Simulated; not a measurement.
What PBE and r²SCAN cost for Sc3InB

The system is a crystal of composition Sc3InB. A run at the r²SCAN level (5 atoms, 10×10×10 k mesh) finished in 1.9 min, on 1 thread of an Intel Xeon at 2.5 GHz (Skylake/Cascade Lake). Every run below took under five minutes.

Cell: 5 atoms, space group I4mm, edges of 5.740 Å, angles of 131.5°, 131.5° and 71°, 20.74 Å³ per atom. Single points with forces and stress, run with an electronic-structure code. Settings: a 10×10×10 k mesh; no spin polarisation. Each run used 1 thread of an Intel Xeon at 2.5 GHz (Skylake/Cascade Lake).

Method  Basis        Gap (eV)  Pressure (GPa)  Largest force (eV/Å)  Wall time  Notes
PBE     PAW, 420 eV  none      0.0             0.004                 4.1 min    also bands on a path, DOS, Bader charges, populations and fields on a grid
r²SCAN  PAW, 500 eV  none      −0.3            0.108                 1.9 min

No cost ratio is given, since the runs differ in settings.

The r²SCAN run was launched with:
    dft run input.yaml --threads 1 --pin off --max-ram 2560MiB --backend cpu --events-out ev --progress --plain --runs-dir out

Times are wall-clock times, each measured once on a shared host, where other jobs can slow it. The program was a development build of December 2026, and later builds may differ in speed. Results belong to these settings; their convergence is not shown here.
